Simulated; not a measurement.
Timings for C2H5GeLiO: HF and r²SCAN

C2H5GeLiO has 10 atoms, and is taken here as neutral and with spin multiplicity 1. A run at the r²SCAN-D4/def2-SVP level (108 basis functions) needed 2.5 s, on 2 threads of an Arm Neoverse V1. Every run below took under ten seconds.

Neighbour distances include: Ge–O 1.76 Å, Ge–C 2.05 Å, Li–Ge 2.93 Å, C–C 1.33 Å. Single points, computed with an electronic-structure code. Each one ran with 2 threads of an Arm Neoverse V1.

Method     Basis                     Energy (hartree)  Wall time  Notes
r²SCAN-D4  def2-SVP (108 functions)  −2238.41051       2.5 s      no search from other starts
HF         STO-3G (43 functions)     −2210.56642       0.22 s

No ratio is drawn from the two times, since the runs differ in settings.

The r²SCAN-D4/def2-SVP run was launched with:
    dft run input.yaml --threads 2 --pin off --max-ram 4350MiB --events-out events.jsonl --progress --plain --runs-dir runs

Each time is the wall time of a single run on a host shared with other jobs, which makes it rough. The program was a development build of December 2026, and later builds may differ in speed. Unless noted, its times include a search for a lower state from other starts. The results hold for the settings shown, and need not be converged.
